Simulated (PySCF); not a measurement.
# CH7GeNS: results and run times by method

CH7GeNS (SMILES N[CH2][GeH2][SH]) has 11 atoms, and is taken here as neutral and with spin multiplicity 1. A run at the PBE0-D3(BJ)/def2-TZVP level (189 basis functions) finished in 16 s in PySCF, on 1 thread of an Arm Neoverse N1. Every run below took under a minute.

Neighbour distances include: Ge–S 2.24 Å, Ge–C 1.97 Å, C–N 1.45 Å, Ge–H 1.54 to 1.55 Å. Single points, run with PySCF 2.14.0 (with in-house routines). Settings: density fitting. Each one ran with 1 thread of an Arm Neoverse N1.

| Method | Basis | Energy (hartree) | HOMO–LUMO gap (eV) | Dipole (D) | Wall time |
| --- | --- | --- | --- | --- | --- |
| BP86-D3(BJ) | def2-TZVP (189 functions) | −2572.65565 | 4.57 | 1.64 | 27 s |
| PBE0-D3(BJ) | def2-TZVP (189 functions) | −2571.81993 | 6.64 | 1.57 | 16 s |
| TPSSh-D3(BJ) | cc-pVDZ (108 functions) | −2572.25199 | 5.70 | 1.82 | 16 s |

At the same numerical settings on the same kind of machine, PBE0-D3(BJ)/def2-TZVP took about 0.58 times as long as BP86-D3(BJ)/def2-TZVP. A ratio under one can come from fewer iterations or a quieter host. No ratio to BP86-D3(BJ)/def2-TZVP is drawn for TPSSh-D3(BJ)/cc-pVDZ, since the runs differ in settings.

Times are wall-clock times, each measured once on a shared host, where other jobs can slow it. Results belong to these settings; their convergence is not shown here.
